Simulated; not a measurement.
Timings for RuTl2N3: PBE and r²SCAN

The system is a crystal of composition RuTl2N3. A run at the r²SCAN level (6 atoms, 12×12×4 k mesh) finished in 56 s, on 1 thread of an Arm Neoverse N1. Every run below took under five minutes.

Cell: 6 atoms, space group P-3m1, edges of 3.314, 3.314 and 9.235 Å, angles of 90°, 90° and 120°, 14.64 Å³ per atom. Single points with forces and stress, run with an electronic-structure code. Settings: a 12×12×4 k mesh; no spin polarisation. Hardware for each run: 1 thread of an Arm Neoverse N1.

Method  Basis        Gap (eV)  Pressure (GPa)  Largest force (eV/Å)  Wall time  Notes
PBE     PAW, 420 eV  none      0.0             0.005                 2.3 min    also bands on a path, DOS, Bader charges and populations
r²SCAN  PAW, 500 eV  none      −3.5            0.133                 56 s

No cost ratio is given, since the runs differ in settings.

The r²SCAN run was launched with:
    dft run input.yaml --threads 1 --pin off --max-ram 2560MiB --backend cpu --events-out ev --progress --plain --runs-dir out

Each time is the wall time of a single run on a shared host, where other jobs can slow it. The times of the program are those of a development build of December 2026. Results belong to these settings; their convergence is not shown here.
